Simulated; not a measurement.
GaAl15N16 at 3 levels of theory: results, times and hardware

The system is a supercell of composition GaAl15N16 with a charge of +1 per cell. A run at the HSE06 level (32 atoms, 1×1×1 shifted k mesh) needed 20 s, on 8 threads of an Intel Xeon 6975P-C (Granite Rapids), building on an earlier run. Every run below took under a minute.

Cell: 32 atoms, edges of 6.260, 6.260 and 10.035 Å, angles of 90°, 90° and 120°, 10.64 Å³ per atom. Single points with forces, run with an electronic-structure code. Settings: a 1×1×1 shifted k mesh; spin-polarised; total moment held. Hardware for each run: 8 threads of an Intel Xeon 6975P-C (Granite Rapids).

Method  Basis                         Gap (eV)  Largest force (eV/Å)  Net moment (μB)  Wall time  Notes
PBE     PAW (an earlier set), 550 eV  0.17      0.024                 1.00             2.5 s
r²SCAN  PAW (an earlier set), 500 eV  0.25      0.115                 1.00             3.8 s
HSE06   PAW (an earlier set), 420 eV  0.76      0.317                 1.00             20 s       started from an earlier run; also populations, field gradients and analysis of states

No ratio to PBE is drawn for r²SCAN or HSE06, since the runs differ in settings. At one k point in this cell, the results of HSE06 may be off.

The HSE06 run was launched with:
    dft run input.yaml --threads 8 --pin off --max-ram 18841MiB --backend cpu --events-out ev --progress --plain --runs-dir out

Times are wall-clock times, each measured once on a shared host, where other jobs can slow it. The times of the program are those of a development build of December 2026. With spin, its times can include a search for a lower state. Gaps lie between the cell's highest filled and lowest empty level on the k mesh. The 1×1×1 mesh is coarse, and a denser one would cost more. Results belong to these settings; their convergence is not shown here.
